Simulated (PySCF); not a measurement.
# The cost of calculations on C2H8B2FN

C2H8B2FN (SMILES CC(BN)BF) has 14 atoms, and is taken here as neutral and with spin multiplicity 1. An NMR calculation at the B3LYP/pcSseg-1 level (142 basis functions) finished in 11 s in PySCF, on 1 thread of an Arm Neoverse V1.

Neighbour distances include: B–F 1.34 Å, C–C 1.53 Å, B–N 1.39 Å, B–C 1.55 to 1.60 Å. NMR calculations, run with PySCF 2.14.0 (with in-house routines). Settings: pcSseg-1 (142 functions); density fitting. Hardware for each run: 1 thread of an Arm Neoverse V1.

| Method | Mean C shielding (ppm) | Mean H shielding (ppm) | HOMO–LUMO gap (eV) | Wall time |
| --- | --- | --- | --- | --- |
| KT2 | 160.7 | 28.18 | 5.09 | 18 s |
| PBE | 156.2 | 28.13 | 5.03 | 18 s |
| B3LYP | 157.0 | 28.45 | 6.96 | 11 s |
| LC-ωPBE | 168.5 | 28.38 | 12.47 | 21 s |
| PBE0 | 162.6 | 28.28 | 7.38 | 11 s |

At the same numerical settings on the same kind of machine, PBE0 took about 0.60 times as long as PBE. A ratio under one can come from fewer iterations or a quieter host.

Each time is the wall time of a single run on a shared host, where other jobs can slow it. Results belong to these settings; their convergence is not shown here.
